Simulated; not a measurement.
# How long does MP2 take for SmN6H18?

SmN6H18 has 25 atoms, and is taken here with a charge of +3 and with spin multiplicity 6, which need not be its ground state. A run at the MP2/def2-SVP level (252 basis functions) finished in 1.8 min, on 4 threads of an Intel Xeon at 2.5 GHz, building on an earlier run. Every run below took under ten minutes.

Neighbour distances: Sm–N 2.56 to 2.60 Å, N–H 1.04 Å. Single points, run with an electronic-structure code. Settings: unrestricted; no search from other starts; core potential; started from an earlier run. Each run used 4 threads of an Intel Xeon at 2.5 GHz.

| Method | Basis | Energy (hartree) | Correlation energy (hartree) | Wall time | Notes |
| --- | --- | --- | --- | --- | --- |
| PBE-D4 | def2-SVP (252 functions) | −995.90546 | – | 45 s |  |
| r²SCAN-D4 | def2-TZVP (387 functions) | −996.53002 | – | 3.0 min |  |
| B3LYP-D4 | def2-TZVP (387 functions) | −996.82673 | – | 8.0 min |  |
| PBE0-D4 | def2-SVP (252 functions) | −995.87833 | – | 2.9 min |  |
| MP2 | def2-SVP (252 functions) | −994.25748 | −1.91892 | 1.8 min | 10 frozen orbitals |

No ratio to PBE-D4/def2-SVP is drawn for the higher levels, because of different settings or a start from an earlier run.

The MP2/def2-SVP run was launched with `dft run in.yaml --threads 4 --pin off --events-out ev --progress --plain --max-ram 6963MiB`.

Times are wall-clock times, each measured once on a shared host, where other jobs can slow it. The program was a development build of December 2026, and later builds may differ in speed. Results belong to these settings; their convergence is not shown here.
